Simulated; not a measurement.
Timings for Ge35Se36: r²SCAN and HSE06

The system is a supercell of composition Ge35Se36 with a charge of −2 per cell. A run at the HSE06 level (71 atoms, 1×1×1 shifted k mesh) took 43 s, on one NVIDIA H100 GPU and 4 threads of an AMD EPYC 7R13 (Zen 3). Every run below took under a minute.

Cell: 71 atoms, edges of 11.219, 11.653 and 13.569 Å, angles of 90°, 24.99 Å³ per atom. Single points with forces, run with an electronic-structure code. Settings: a 1×1×1 shifted k mesh; no spin polarisation. Hardware for each run: one NVIDIA H100 GPU and 4 threads of an AMD EPYC 7R13 (Zen 3).

Method  Basis                         Gap (eV)  Largest force (eV/Å)  Wall time
r²SCAN  PAW (an earlier set), 500 eV  1.59      0.346                 4.2 s
HSE06   PAW (an earlier set), 420 eV  1.91      0.321                 43 s

No cost ratio is given, since the runs differ in settings.

Each time is the wall time of a single run on a host shared with other jobs, which makes it rough. Other jobs may have used the GPU too. The times of the program are those of a development build of December 2026. Gaps lie between the cell's highest filled and lowest empty level on the k mesh. The results hold for the settings shown, and need not be converged.
